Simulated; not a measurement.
# Timings for SnNHO: HF and r²SCAN

SnNHO (SMILES [NH]=[Sn]=[O]) has 4 atoms, and is taken here as neutral and with spin multiplicity 1. A run at the r²SCAN-D4/def2-SVP level (59 basis functions) needed 1.3 s, on 1 thread of an Arm Neoverse V1.

Neighbour distances: Sn–O 1.75 Å, Sn–N 1.86 Å, N–H 1.02 Å. Single points, run with an electronic-structure code. Hardware for each run: 1 thread of an Arm Neoverse V1.

| Method | Basis | Energy (hartree) | Wall time | Notes |
| --- | --- | --- | --- | --- |
| r²SCAN-D4 | def2-SVP (59 functions) | −344.66310 | 1.3 s | no search from other starts; core potential |
| HF | STO-3G (38 functions) | −6091.25347 | 0.52 s |  |

No ratio is drawn from the two times, since the runs differ in settings.

The r²SCAN-D4/def2-SVP run was launched with `dft run input.yaml --threads 1 --pin off --max-ram 2610MiB --events-out events.jsonl --progress --plain --runs-dir runs`.

Each time is the wall time of a single run on a host shared with other jobs, which makes it rough. The program was a development build of December 2026, and later builds may differ in speed. Unless noted, its times include a search for a lower state from other starts. Results belong to these settings; their convergence is not shown here.
